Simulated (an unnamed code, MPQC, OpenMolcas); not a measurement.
# How long does CCSD(T) take for BHSF?

BHSF (SMILES F[B]S) has 4 atoms, and is taken here as neutral and with spin multiplicity 2. A run at the CCSD(T)/def2-QZVPP level (214 basis functions) finished in 6.0 s in the unnamed code, on one NVIDIA H100 GPU and 2 threads of an AMD EPYC 7R13 (Zen 3).

Neighbour distances: B–S 1.79 Å, B–F 1.31 Å, S–H 1.34 Å. Single points, run with the unnamed code. Settings: unrestricted.

| Method | Basis | Energy (hartree) | Correlation energy (hartree) | Dipole (D) | Wall time | Hardware | Notes |
| --- | --- | --- | --- | --- | --- | --- | --- |
| BLYP-D4 | def2-TZVPP (118 functions) | −523.54791 | – | – | 1.1 s | 2 threads, AMD EPYC 7R13 (Zen 3) |  |
| revPBE-D4 | def2-TZVPP (118 functions) | −523.45624 | – | – | 1.1 s | 2 threads, AMD EPYC 7R13 (Zen 3) |  |
| B97M-V | def2-TZVPP (118 functions) | −523.43244 | – | – | 3.8 s | 2 threads, AMD EPYC 7R13 (Zen 3) |  |
| r²SCAN-D4 | def2-TZVPP (118 functions) | −523.47988 | – | 1.19 | 2.2 s | 2 threads, AMD EPYC 7R13 (Zen 3) | also forces |
| HSE06-D4 | def2-TZVPP (118 functions) | −523.27984 | – | – | 1.4 s | 2 threads, AMD EPYC 7R13 (Zen 3) |  |
| LC-ωPBE | def2-TZVPP (118 functions) | −523.36682 | – | – | 1.6 s | 2 threads, AMD EPYC 7R13 (Zen 3) |  |
| PBE0-D4 | def2-TZVPP (118 functions) | −523.29298 | – | – | 1.5 s | 2 threads, AMD EPYC 7R13 (Zen 3) |  |
| B2PLYP | def2-TZVPP (118 functions) | −523.35601 | – | – | 1.9 s | 2 threads, AMD EPYC 7R13 (Zen 3) | 7 frozen orbitals |
| RPA@PBE | def2-TZVPP (118 functions) | −523.10019 | −0.80999 | – | 2.0 s | 2 threads, AMD EPYC 7R13 (Zen 3) | 7 frozen orbitals |
| CCSD(T) | def2-TZVPP (118 functions) | −522.86781 | −0.53944 | – | 14 s | 2 threads, AMD EPYC 7R13 (Zen 3) | 7 frozen orbitals |
| CCSD(T) | def2-QZVPP (214 functions) | −522.92793 | −0.58275 | – | 6.0 s | 1 × NVIDIA H100 + 2 threads, AMD EPYC 7R13 (Zen 3) | 7 frozen orbitals |

No ratio to BLYP-D4/def2-TZVPP is drawn for the higher levels, because of different hardware or settings or searches for a lower state.

Another geometry was used too. Neighbour distances: B–S 1.78 Å, B–F 1.31 Å, S–H 1.33 Å. Single points with forces, computed with MPQC 2.3.1. Settings: started from an earlier run.

| Method | Basis | Energy (hartree) | Hardware | Notes |
| --- | --- | --- | --- | --- |
| BLYP | def2-SVPD (78 functions) | −523.26378 | 1 thread, Arm Neoverse V2 | unrestricted |
| B3LYP | 3-21++G* (52 functions) | −520.82227 | 1 thread, Intel Xeon at 2.5 GHz (Skylake/Cascade Lake) | restricted open-shell; Cartesian functions |

The geometry is the same as just above. Single points with forces, computed with OpenMolcas 26.06. Settings: unrestricted. Each one ran with 1 thread of an Arm Neoverse V1.

| Method | Basis | Energy (hartree) | Dipole (D) |
| --- | --- | --- | --- |
| BLYP | def2-SVPD (78 functions) | −523.26378 | 1.28 |
| HF | def2-SVP (51 functions) | −522.03443 | 1.66 |
| PBE0 | def2-SVP (51 functions) | −523.00222 | 1.39 |

The CCSD(T)/def2-QZVPP run was launched with `dft run in.yaml --threads 2 --pin off --events-out ev --progress --plain --max-ram 22528MiB --backend cuda --devices 0, --max-vram 18GiB`.

Each time is the wall time of a single run on a shared host, where other jobs can slow it. Other jobs may have used the GPU too. The unnamed code was a development build of December 2026, and later builds may differ in speed. Unless noted, its times include a search for a lower state from other starts. Results belong to these settings; their convergence is not shown here.
